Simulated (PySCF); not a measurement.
# The cost of calculations on C7H18AlP

C7H18AlP (SMILES CC1C[P+]([AlH3-])(C(C)C)C1) has 27 atoms, and is taken here as neutral and with spin multiplicity 1. An NMR calculation at the PBE0/pcSseg-1 level (257 basis functions) needed 67 s in PySCF, on 1 thread of an Arm Neoverse V1. Every run below took under five minutes.

Neighbour distances include: Al–P 2.46 Å, C–P 1.84 to 1.85 Å, C–C 1.51 to 1.55 Å, Al–H 1.61 Å. NMR calculations, run with PySCF 2.14.0 (with in-house routines). Settings: pcSseg-1 (257 functions); density fitting. Each run used 1 thread of an Arm Neoverse V1.

| Method | Mean C shielding (ppm) | Mean H shielding (ppm) | HOMO–LUMO gap (eV) | Wall time | Notes |
| --- | --- | --- | --- | --- | --- |
| PBE0 | 157.6 | 29.38 | 7.86 | 67 s | continuum solvent, methanol |
| WP04 | 143.7 | 29.88 | 6.60 | 71 s |  |

No ratio is drawn from the two times, since the runs differ in settings.

Each time is the wall time of a single run on a shared host, where other jobs can slow it. The results hold for the settings shown, and need not be converged.
